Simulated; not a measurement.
# How long does r²SCAN take for CH4CdO2?

CH4CdO2 has 8 atoms, and is taken here as neutral and with spin multiplicity 1. A run at the r²SCAN-D4/def2-SVP level (93 basis functions) finished in 1.8 s, on 2 threads of an Arm Neoverse V2. Every run below took under ten seconds.

Neighbour distances: Cd–O 2.05 to 2.24 Å, C–O 1.21 Å, O–H 0.96 Å, C–H 1.12 Å. No bond of normal length joins CH2CdO2, H and H, which come within 0.83 Å. Single points, computed with an electronic-structure code. Each run used 2 threads of an Arm Neoverse V2.
- r²SCAN-D4 (def2-SVP, 93 functions; no search from other starts; core potential): 1.8 s; energy −358.33693 hartree, HOMO–LUMO gap 0.70 eV
- HF (STO-3G, 46 functions): 0.38 s; energy −5598.76730 hartree

No ratio is drawn from the two times, since the runs differ in settings.

The r²SCAN-D4/def2-SVP run was launched with `dft run input.yaml --threads 2 --pin off --max-ram 5220MiB --events-out events.jsonl --progress --plain --runs-dir runs`.

Each time is the wall time of a single run on a shared host, where other jobs can slow it. The program was a development build of December 2026, and later builds may differ in speed. Unless noted, its times include a search for a lower state from other starts. Results belong to these settings; their convergence is not shown here.
